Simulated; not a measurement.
# What LDA and CCSD(T) cost for HfNH2Cl2F

HfNH2Cl2F (SMILES [NH2][Hf]([F])([Cl])[Cl]) has 7 atoms, and is taken here as neutral and with spin multiplicity 1. A run at the CCSD(T)/def2-TZVPP level (230 basis functions) finished in 2.1 min, on 4 threads of an Intel Xeon Platinum 8259CL (Cascade Lake). Every run below took under five minutes.

Neighbour distances: Hf–Cl 2.35 Å, Hf–F 1.89 Å, Hf–N 2.00 Å, N–H 1.01 Å. Single points, run with an electronic-structure code. Settings: core potential. Each one ran with 4 threads of an Intel Xeon Platinum 8259CL (Cascade Lake).

| Method | Basis | Energy (hartree) | Correlation energy (hartree) | HOMO–LUMO gap (eV) | Dipole (D) | Wall time | Notes |
| --- | --- | --- | --- | --- | --- | --- | --- |
| LDA | def2-TZVPP (230 functions) | −1120.45017 | – | 4.69 | – | 1.4 s |  |
| revPBE-D4 | def2-TZVPP (230 functions) | −1124.46413 | – | 4.79 | – | 2.0 s |  |
| B97M-V | def2-TZVPP (230 functions) | −1124.35155 | – | 5.39 | – | 8.0 s |  |
| r²SCAN-D4 | def2-TZVPP (230 functions) | −1124.52227 | – | 5.30 | 2.76 | 4.6 s | also forces |
| BHLYP-D4 | def2-TZVPP (230 functions) | −1124.46212 | – | 9.36 | – | 3.2 s |  |
| HSE06-D4 | def2-TZVPP (230 functions) | −1124.13009 | – | 6.26 | – | 3.6 s |  |
| PBE0-D4 | def2-TZVPP (230 functions) | −1124.15366 | – | 7.05 | – | 3.2 s |  |
| PBE-QIDH | def2-TZVPP (230 functions) | −1123.88543 | – | – | – | 5.5 s | 12 frozen orbitals |
| MP2 | def2-QZVPP (395 functions) | −1123.26487 | −1.28694 | – | – | 15 s | 12 frozen orbitals |
| RPA@PBE | def2-TZVPP (230 functions) | −1123.65631 | −1.78903 | – | – | 6.5 s | 12 frozen orbitals |
| CCSD(T) | def2-TZVPP (230 functions) | −1123.18064 | −1.23610 | – | – | 2.1 min | 12 frozen orbitals |

At the same numerical settings on the same kind of machine, PBE-QIDH/def2-TZVPP took about 3.8 times as long as LDA/def2-TZVPP, RPA@PBE/def2-TZVPP about 4.5 times and CCSD(T)/def2-TZVPP about 86 times. No ratio to LDA/def2-TZVPP is drawn for r²SCAN-D4/def2-TZVPP or MP2/def2-QZVPP, since the runs differ in settings.

The CCSD(T)/def2-TZVPP run was launched with `dft run in.yaml --threads 4 --pin off --events-out ev --progress --plain --max-ram 10444MiB`.

Each time is the wall time of a single run on a shared host, where other jobs can slow it. The times of the program are those of a development build of December 2026. Unless noted, its times include a search for a lower state from other starts. The results hold for the settings shown, and need not be converged.
